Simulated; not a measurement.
# How long does r²SCAN take for CH3AlSiSn?

CH3AlSiSn (SMILES [AlH2][C]1=[Si]=[SnH]1) has 7 atoms, and is taken here as neutral and with spin multiplicity 1. A run at the r²SCAN-D4/def2-SVP level (91 basis functions) needed 3.6 s, on 1 thread of an Arm Neoverse V1.

Neighbour distances include: Sn–Si 2.98 Å, Sn–C 2.23 Å, Si–C 1.78 Å, Al–C 1.94 Å. Single points, computed with an electronic-structure code. Each run used 1 thread of an Arm Neoverse V1.
- r²SCAN-D4 (def2-SVP, 91 functions; no search from other starts; core potential): 3.6 s; energy −785.85380 hartree
- HF (STO-3G, 53 functions): 1.0 s; energy −6526.89325 hartree

No cost ratio is given, since the runs differ in settings.

The r²SCAN-D4/def2-SVP run was launched with `dft run input.yaml --threads 1 --pin off --max-ram 2610MiB --events-out events.jsonl --progress --plain --runs-dir runs`.

Each time is the wall time of a single run on a host shared with other jobs, which makes it rough. The times of the program are those of a development build of December 2026. Unless noted, its times include a search for a lower state from other starts. Results belong to these settings; their convergence is not shown here.
